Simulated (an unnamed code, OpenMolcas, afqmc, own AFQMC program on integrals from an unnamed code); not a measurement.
Al2H4: results and run times by method

Al2H4 has 6 atoms, and is taken here as neutral and with spin multiplicity 1. A run at the CCSDT(Q)/cc-pVTZ level (124 basis functions) took 8.0 s in the unnamed code, on one NVIDIA H100 GPU and 2 threads of an AMD EPYC 7R13 (Zen 3).

Neighbour distances: Al–Al 2.62 Å, Al–H 1.59 Å. The geometry need not be a minimum. Single points, computed with the unnamed code.

Method         Basis                       Energy (hartree)  Correlation energy (hartree)  HOMO–LUMO gap (eV)  Wall time  Hardware                                            Notes
PBE            cc-pVTZ (124 functions)     −486.93362        –                             2.28                1.7 s      1 × NVIDIA H100 + 2 threads, AMD EPYC 7R13 (Zen 3)
revPBE         cc-pVTZ (124 functions)     −487.11833        –                             –                   1.3 s      1 × NVIDIA H100 + 2 threads, AMD EPYC 7R13 (Zen 3)
r²SCAN         cc-pVTZ (124 functions)     −487.16198        –                             –                   1.9 s      1 × NVIDIA H100 + 2 threads, AMD EPYC 7R13 (Zen 3)
HF             cc-pVTZ (124 functions)     −486.14106        –                             –                   5.5 s      1 × NVIDIA H100 + 1 thread, AMD EPYC 7R13 (Zen 3)   unrestricted
B3LYP          cc-pVTZ (124 functions)     −487.27696        –                             –                   1.6 s      1 × NVIDIA H100 + 2 threads, AMD EPYC 7R13 (Zen 3)
PBE0           cc-pVTZ (124 functions)     −486.98847        –                             4.03                2.0 s      1 × NVIDIA H100 + 2 threads, AMD EPYC 7R13 (Zen 3)
ωB97M-V        cc-pVTZ (124 functions)     −487.17255        –                             7.59                2.9 s      1 × NVIDIA H100 + 2 threads, AMD EPYC 7R13 (Zen 3)
B2PLYP         cc-pVTZ (124 functions)     −486.98469        –                             –                   2.1 s      1 × NVIDIA H100 + 2 threads, AMD EPYC 7R13 (Zen 3)  10 frozen orbitals
RPA@PBE        cc-pVTZ (124 functions)     −486.49330        −0.37601                      –                   1.5 s      1 × NVIDIA H100 + 2 threads, AMD EPYC 7R13 (Zen 3)  10 frozen orbitals
MRCISD+Q(2,2)  cc-pVDZ (56 functions)      −486.29748        –                             –                   3.7 s      1 × NVIDIA H100 + 2 threads, AMD EPYC 7R13 (Zen 3)  frozen core
CCSD(T)        cc-pVTZ (124 functions)     −486.34843        −0.20736                      –                   2.9 s      1 thread, AMD EPYC 7R13 (Zen 3)                     10 frozen orbitals
CCSD(T)        def2-QZVPP (260 functions)  −486.36535        −0.21610                      –                   2.6 s      1 × NVIDIA H100 + 1 thread, AMD EPYC 7R13 (Zen 3)   10 frozen orbitals
BCCD(T)        cc-pVTZ (124 functions)     −486.34846        −0.20738                      –                   1.5 s      1 × NVIDIA H100 + 2 threads, AMD EPYC 7R13 (Zen 3)  10 frozen orbitals
CCSDT(Q)       cc-pVTZ (124 functions)     −486.34964        −0.20856                      –                   8.0 s      1 × NVIDIA H100 + 2 threads, AMD EPYC 7R13 (Zen 3)  10 frozen orbitals
CCSDTQ         cc-pVDZ (56 functions)      −486.29745        −0.17784                      –                   16 s       1 × NVIDIA H100 + 2 threads, AMD EPYC 7R13 (Zen 3)  10 frozen orbitals

No ratio to PBE/cc-pVTZ is drawn for the higher levels, because of different hardware or settings or a GPU on a shared host. CCSDT(Q)/cc-pVTZ lies 1.21 millihartree below CCSD(T)/cc-pVTZ.

The geometry is the same as above. Single points, computed with afqmc (an in-house AFQMC program). Settings: 10 correlated electrons; integrals made beforehand.

Method    Basis                    Energy (hartree)  Notes
AFQMC/HF  cc-pVDZ (56 functions)   −486.30024        phaseless, with the HF trial state; statistical error 1.70 millihartree
AFQMC/HF  cc-pVTZ (124 functions)  −486.35221        phaseless, with the HF trial state; statistical error 0.92 millihartree

Another geometry was used too. Neighbour distances: Al–Al 2.50 Å, Al–H 1.59 to 1.60 Å. Single points, computed with OpenMolcas 26.06. Each one ran with 1 thread of an Intel Xeon Platinum 8375C (Ice Lake).

Method  Basis                     Energy (hartree)  Correlation energy (hartree)  HOMO–LUMO gap (eV)  Dipole (D)  Notes
BLYP    def2-SVPD (80 functions)  −487.02654        –                             2.05                1.20        also forces
r²SCAN  pcseg-1 (56 functions)    −487.10242        –                             2.46                1.18        also forces
HF      def2-SVP (56 functions)   −485.94176        –                             8.80                1.51        also forces
PBE0    def2-SVP (56 functions)   −486.79491        –                             3.75                1.21        also forces
MP2     pcseg-2 (124 functions)   −486.26276        −0.15801                      –                   –           10 frozen orbitals; Cholesky decomposition

No ratio to BLYP/def2-SVPD is drawn for r²SCAN/pcseg-1, PBE0/def2-SVP or MP2/pcseg-2, since the runs differ in settings.

The CCSDT(Q)/cc-pVTZ run was launched with:
    dft run in.yaml --threads 2 --pin off --events-out ev --progress --plain --max-ram 16896MiB --backend cuda --devices 0, --max-vram 18GiB

Each time is the wall time of a single run on a shared host, where other jobs can slow it. Other jobs may have used the GPU too. The times of the unnamed code are those of a development build of December 2026. Unless noted, its times include a search for a lower state from other starts. The results hold for the settings shown, and need not be converged.
